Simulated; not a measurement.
# The cost of calculations on ZrH2SCl3F

ZrH2SCl3F has 8 atoms, and is taken here as neutral and with spin multiplicity 1. A geometry optimisation at the PBE0/def2-SVP level (127 basis functions) took 91 s, on 4 threads of an Arm Neoverse V2.

Neighbour distances at the start include: Zr–Cl 2.32 Å, Zr–S 2.53 Å, Zr–F 1.88 Å, Cl–H 1.33 Å. No bond of normal length joins ZrHSCl2F and HCl, which come within 2.60 Å. Geometry optimisation, run with an electronic-structure code. Settings: def2-SVP (127 functions); core potential. PBE0 took 91 s on 4 threads of an Arm Neoverse V2. Result: energy −1925.85821 hartree, dipole 2.28 D.

Neighbour distances at the start include: Zr–Cl 2.35 to 2.36 Å, Zr–S 2.53 Å, Zr–F 1.88 Å, Cl–H 1.32 Å. No bond of normal length joins ZrHSCl2F and HCl, which come within 2.60 Å. Geometry optimisation, run with an electronic-structure code. Settings: def2-SVP (127 functions); core potential. HF took 37 s on 2 threads of an AMD EPYC 9R45 (Zen 5). Result: energy −1922.83239 hartree, dipole 2.48 D.

The PBE0 run was launched with `dft run input.yaml --threads 4 --pin off --max-ram 5120MiB --backend cpu --events-out ev --progress --plain --runs-dir out`.

Each time is the wall time of a single run on a host shared with other jobs, which makes it rough. The times of the program are those of a development build of December 2026. Unless noted, its times include a search for a lower state from other starts. Results belong to these settings; their convergence is not shown here.
